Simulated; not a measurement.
# Timings for Mo24NiS48: r²SCAN and HSE06

The system is a supercell of composition Mo24NiS48. A run at the HSE06 level (73 atoms, 1×1×1 shifted k mesh) took 24 s, on one NVIDIA H100 GPU and 4 threads of an AMD EPYC 7R13 (Zen 3). Every run below took under a minute.

Cell: 73 atoms, edges of 10.816, 10.816 and 12.083 Å, angles of 90°, 90° and 120°, 16.77 Å³ per atom. Single points with forces, computed with an electronic-structure code. Settings: a 1×1×1 shifted k mesh; no spin polarisation. Each run used one NVIDIA H100 GPU and 4 threads of an AMD EPYC 7R13 (Zen 3).

| Method | Basis | Gap (eV) | Largest force (eV/Å) | Wall time |
| --- | --- | --- | --- | --- |
| r²SCAN | PAW (an earlier set), 500 eV | 1.14 | 0.228 | 4.5 s |
| HSE06 | PAW (an earlier set), 420 eV | 1.77 | 0.600 | 24 s |

No cost ratio is given, since the runs differ in settings.

Times are wall-clock times, each measured once on a shared host, where other jobs can slow it. Other jobs may have used the GPU too. The program was a development build of December 2026, and later builds may differ in speed. Gaps lie between the cell's highest filled and lowest empty level on the k mesh. Results belong to these settings; their convergence is not shown here.
